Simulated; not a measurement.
# What HF and r²SCAN cost for Si2NH5O

Si2NH5O (SMILES N[SiH2][SiH]=O) has 9 atoms, and is taken here as neutral and with spin multiplicity 1. A run at the r²SCAN-D4/def2-SVP level (89 basis functions) finished in 2.3 s, on 2 threads of an Arm Neoverse N1.

Neighbour distances include: Si–Si 2.29 Å, Si–O 1.51 Å, Si–N 1.72 Å, Si–H 1.47 to 1.48 Å. Single points, computed with an electronic-structure code. Each run used 2 threads of an Arm Neoverse N1.
- r²SCAN-D4 (def2-SVP, 89 functions; no search from other starts): 2.3 s; energy −711.56200 hartree
- HF (STO-3G, 33 functions): 0.22 s; energy −701.63517 hartree

No ratio is drawn from the two times, since the runs differ in settings.

The r²SCAN-D4/def2-SVP run was launched with `dft run input.yaml --threads 2 --pin off --max-ram 4350MiB --events-out events.jsonl --progress --plain --runs-dir runs`.

Times are wall-clock times, each measured once on a shared host, where other jobs can slow it. The times of the program are those of a development build of December 2026. Unless noted, its times include a search for a lower state from other starts. The results hold for the settings shown, and need not be converged.
